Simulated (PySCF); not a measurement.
# The cost of calculations on C4H8Se

C4H8Se (SMILES C=CC[Se]C) has 13 atoms, and is taken here as neutral and with spin multiplicity 1. An NMR calculation at the PBE0/pcSseg-1 level (149 basis functions) finished in 16 s in PySCF, on 1 thread of an Intel Xeon Platinum 8488C (Sapphire Rapids). Every run below took under a minute.

Neighbour distances: C–Se 1.95 to 1.99 Å, C–C 1.32 to 1.48 Å, C–H 1.08 to 1.09 Å. NMR calculations, run with PySCF 2.14.0 (with in-house routines). Settings: density fitting. Each one ran with 1 thread of an Intel Xeon Platinum 8488C (Sapphire Rapids).
- B97-2 (6-31G, 79 functions; continuum solvent, dichloromethane): 6.8 s; mean C shielding 128.6 ppm, mean H shielding 29.54 ppm, HOMO–LUMO gap 5.96 eV
- PBE0 (pcSseg-1, 149 functions; also field gradients): 16 s; mean C shielding 108.1 ppm, mean H shielding 28.25 ppm, HOMO–LUMO gap 5.92 eV

No cost ratio is given, since the runs differ in settings.

Each time is the wall time of a single run on a shared host, where other jobs can slow it. Results belong to these settings; their convergence is not shown here.
